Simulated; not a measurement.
# Timings for Be5S4: PBE, CCSD(T) and more

Be5S4 has 9 atoms, and is taken here with a charge of +1 and with spin multiplicity 2. A run at the CCSD(T)/def2-SVP level (117 basis functions) finished in 77 s, on 4 threads of an Intel Xeon at 2.5 GHz, building on an earlier run. Every run below took under five minutes.

Neighbour distances: Be–S 1.88 to 2.17 Å, Be–Be 2.21 to 2.35 Å. Single points, computed with an electronic-structure code. Settings: unrestricted; no search from other starts; started from an earlier run. Each one ran with 4 threads of an Intel Xeon at 2.5 GHz.

| Method | Basis | Energy (hartree) | Correlation energy (hartree) | Wall time | Notes |
| --- | --- | --- | --- | --- | --- |
| PBE-D4 | def2-TZVP (243 functions) | −1665.82496 | – | 14 s | also forces |
| B97M-V | def2-TZVP (243 functions) | −1666.35158 | – | 37 s |  |
| r²SCAN-D4 | def2-TZVP (243 functions) | −1666.50523 | – | 26 s |  |
| HF | def2-TZVP (243 functions) | −1663.47538 | – | 21 s |  |
| PBE0-D4 | def2-TZVP (243 functions) | −1665.98106 | – | 27 s |  |
| B2PLYP | def2-TZVP (243 functions) | −1666.07422 | – | 26 s | 20 frozen orbitals |
| MP2 | def2-TZVP (243 functions) | −1664.45795 | −0.98256 | 19 s | 20 frozen orbitals |
| CCSD(T) | def2-SVP (117 functions) | −1663.52392 | −0.70338 | 77 s | 20 frozen orbitals |

No ratio to PBE-D4/def2-TZVP is drawn for the higher levels, since the runs differ in settings.

The CCSD(T)/def2-SVP run was launched with `dft run in.yaml --threads 4 --pin off --events-out ev --progress --plain --max-ram 4787MiB`.

Each time is the wall time of a single run on a host shared with other jobs, which makes it rough. The times of the program are those of a development build of December 2026. The results hold for the settings shown, and need not be converged.
